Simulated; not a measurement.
# What PBE and MP2 cost for CH6FNSi

CH6FNSi has 10 atoms, and is taken here with a charge of −1 and with spin multiplicity 2. A run at the MP2/def2-SVP level (90 basis functions) took 1.5 s, on 1 thread of an Arm Neoverse V1.

Neighbour distances include: Si–F 1.74 Å, Si–N 1.90 Å, C–N 1.44 Å, Si–H 1.53 Å. Single points, computed with an electronic-structure code. Settings: def2-SVP (90 functions); unrestricted. Each one ran with 1 thread of an Arm Neoverse V1.

| Method | Energy (hartree) | Correlation energy (hartree) | Wall time | Notes |
| --- | --- | --- | --- | --- |
| PBE | −485.19817 | – | 3.9 s |  |
| r²SCAN | −485.44773 | – | 7.8 s |  |
| HF | −483.92713 | – | 1.2 s |  |
| B3LYP | −485.59435 | – | 4.8 s |  |
| MP2 | −484.53876 | −0.61164 | 1.5 s | 8 frozen orbitals |

No ratio to PBE is drawn for r²SCAN, B3LYP or MP2, because of searches for a lower state.

The MP2 run was launched with `dft run job.yaml --threads 1 --pin off --max-ram 3480MiB --events-out events.jsonl --progress --plain --runs-dir runs`.

Times are wall-clock times, each measured once on a host shared with other jobs, which makes it rough. The times of the program are those of a development build of December 2026. Unless noted, its times include a search for a lower state from other starts. The results hold for the settings shown, and need not be converged.
